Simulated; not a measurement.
# VTlH4 at 2 levels of theory: results, times and hardware

The system is a crystal of composition VTlH4. A run at the r²SCAN level (6 atoms, 8×8×10 k mesh) finished in 8.7 s, on 1 thread of an Intel Xeon 6975P-C (Granite Rapids).

Starting cell: 6 atoms, space group Cmmm, edges of 4.624, 4.624 and 4.254 Å, angles of 90°, 90° and 113.7°, 13.88 Å³ per atom. Relaxation of cell and atoms, computed with an electronic-structure code. Further output: populations. Settings: plane waves to 420 eV with PAW; a 3×3×3 k mesh; spin-polarised. PBE took 23 s on 1 thread of an Intel Xeon 6975P-C (Granite Rapids). Result: relaxed volume 15.51 Å³/atom, no gap, net moment 3.10 μB.

Another cell: 6 atoms, space group Cmmm, edges of 4.157, 4.157 and 3.096 Å, angles of 90°, 90° and 105.6°, 8.58 Å³ per atom. Single point with forces and stress, run with an electronic-structure code. Settings: plane waves to 500 eV with PAW; an 8×8×10 k mesh; no spin polarisation. r²SCAN took 8.7 s on 1 thread of an Intel Xeon 6975P-C (Granite Rapids). Result: no gap, pressure −2.1 GPa, largest force 0.099 eV/Å.

The r²SCAN run was launched with `dft run input.yaml --threads 1 --pin off --max-ram 2560MiB --backend cpu --events-out ev --progress --plain --runs-dir out`.

Each time is the wall time of a single run on a shared host, where other jobs can slow it. The program was a development build of December 2026, and later builds may differ in speed. The 3×3×3 mesh is coarse, and a denser one would cost more. Results belong to these settings; their convergence is not shown here.
